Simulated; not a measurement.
# Timings for C10H20N2OZr: BLYP, CCSD(T) and more

C10H20N2OZr has 34 atoms, and is taken here as neutral and with spin multiplicity 1. A run at the CCSD(T)/def2-TZVPP level (739 basis functions) took 13 min, on one NVIDIA H100 GPU and 11 threads of an AMD EPYC 7R13 (Zen 3).

Neighbour distances include: Zr–O 1.95 Å, Zr–N 2.05 to 2.06 Å, Zr–C 2.51 to 3.13 Å, C–O 1.38 Å. Single points, computed with an electronic-structure code. Settings: core potential. Each one ran with one NVIDIA H100 GPU and 11 threads of an AMD EPYC 7R13 (Zen 3).

| Method | Basis | Energy (hartree) | Correlation energy (hartree) | HOMO–LUMO gap (eV) | Dipole (D) | Wall time | Notes |
| --- | --- | --- | --- | --- | --- | --- | --- |
| BLYP-D4 | def2-TZVPP (739 functions) | −625.01411 | – | 3.48 | – | 2.5 s |  |
| revPBE-D4 | def2-TZVPP (739 functions) | −625.19323 | – | 3.50 | – | 2.5 s |  |
| B97M-V | def2-TZVPP (739 functions) | −625.24090 | – | 3.91 | – | 4.0 s |  |
| r²SCAN-D4 | def2-TZVPP (739 functions) | −624.94626 | – | 3.84 | 0.44 | 3.5 s | also forces |
| CAM-B3LYP-D4 | def2-TZVPP (739 functions) | −624.92601 | – | 7.78 | – | 3.2 s |  |
| HSE06-D4 | def2-TZVPP (739 functions) | −624.53595 | – | 4.72 | – | 3.0 s |  |
| PBE0-D4 | def2-TZVPP (739 functions) | −624.57198 | – | 5.49 | – | 2.7 s |  |
| PBE-QIDH | def2-TZVPP (739 functions) | −624.41534 | – | – | – | 4.9 s | 13 frozen orbitals |
| MP2 | def2-QZVPP (1422 functions) | −623.92107 | −2.94630 | – | – | 10 s | 13 frozen orbitals |
| RPA@PBE | def2-TZVPP (739 functions) | −625.14572 | −4.36247 | – | – | 6.5 s | 13 frozen orbitals |
| CCSD(T) | def2-TZVPP (739 functions) | −623.88701 | −2.94224 | – | – | 13 min | 13 frozen orbitals |

No ratio to BLYP-D4/def2-TZVPP is drawn for the higher levels, because of different settings or a GPU on a shared host.

The CCSD(T)/def2-TZVPP run was launched with `dft run in.yaml --threads 11 --pin off --events-out ev --progress --plain --max-ram 120832MiB --backend cuda --devices 0, --max-vram 75GiB`.

Times are wall-clock times, each measured once on a host shared with other jobs, which makes it rough. The program was a development build of December 2026, and later builds may differ in speed. Unless noted, its times include a search for a lower state from other starts. Results belong to these settings; their convergence is not shown here.
